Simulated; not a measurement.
# Ta23HO60: results and run times by method

The system is a supercell of composition Ta23HO60 with a charge of −1 per cell. A run at the HSE06 level (84 atoms, 1×1×1 k mesh) finished in 5.2 min, on 8 threads of an Intel Xeon 6975P-C (Granite Rapids), building on an earlier run. Every run below took under ten minutes.

Cell: 84 atoms, edges of 13.272, 13.272 and 10.709 Å, angles of 90°, 90° and 50.9°, 17.42 Å³ per atom. Single points with forces, computed with an electronic-structure code. Settings: a 1×1×1 k mesh; spin-polarised; total moment held. Each run used 8 threads of an Intel Xeon 6975P-C (Granite Rapids).

| Method | Basis | Gap (eV) | Largest force (eV/Å) | Net moment (μB) | Wall time | Notes |
| --- | --- | --- | --- | --- | --- | --- |
| PBEsol | PAW (an earlier set), 420 eV | 0.45 | 0.028 | 1.00 | 7.3 s | started from an earlier run |
| r²SCAN | PAW (an earlier set), 500 eV | 1.07 | 0.721 | 1.00 | 43 s |  |
| HSE06 | PAW (an earlier set), 420 eV | 2.42 | 1.227 | 1.00 | 5.2 min | started from an earlier run; also populations, field gradients and analysis of states |

No ratio to PBEsol is drawn for r²SCAN or HSE06, since the runs differ in settings. The gap is 1.97 eV wider with HSE06 than with PBEsol.

The HSE06 run was launched with `dft run input.yaml --threads 8 --pin off --max-ram 19783MiB --backend cpu --events-out ev --progress --plain --runs-dir out`.

Each time is the wall time of a single run on a shared host, where other jobs can slow it. The times of the program are those of a development build of December 2026. With spin, its times can include a search for a lower state. Gaps lie between the cell's highest filled and lowest empty level on the k mesh. Results belong to these settings; their convergence is not shown here.
